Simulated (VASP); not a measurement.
# How long does HSE06 take for AcH3?

The system is a crystal of composition AcH3. A run at the HSE06 level (4 atoms, 6×6×6 k mesh) took 17 min in VASP, with 1 MPI rank on an Intel Xeon.

Cell: 4 atoms, space group Fm-3m, edges of 4.220 Å, angles of 60°, 13.29 Å³ per atom. Single points, computed with VASP 6.6.1. Settings: no spin polarisation.

| Method | Basis | k mesh | Gap (eV) | Pressure (GPa) | Wall time | Hardware |
| --- | --- | --- | --- | --- | --- | --- |
| PBE | PAW (Ac, H), 500 eV | 10×10×10 | 0.73 | −5.1 | 32 s | 1 MPI rank, Intel Xeon Platinum 8559C (Emerald Rapids) |
| r²SCAN | PAW (Ac, H), 800 eV | 10×10×10 | 1.16 | −4.9 | 3.5 min | 1 MPI rank, Intel Xeon |
| HSE06 | PAW (Ac, H), 400 eV | 6×6×6 | 1.35 | −6.0 | 17 min | 1 MPI rank, Intel Xeon |

No ratio to PBE is drawn for r²SCAN or HSE06, since the runs differ in hardware and settings. The times of r²SCAN and HSE06 include a first step with PBE, which took 62 s and 11 s.

Each step of the HSE06 run was launched with `mpirun -np 1 vasp_std > vasp.out`.

Times are wall-clock times, each measured once on a host shared with other jobs, which makes it rough. Gaps are read on the k mesh, which can miss the band edges. Results belong to these settings; their convergence is not shown here.
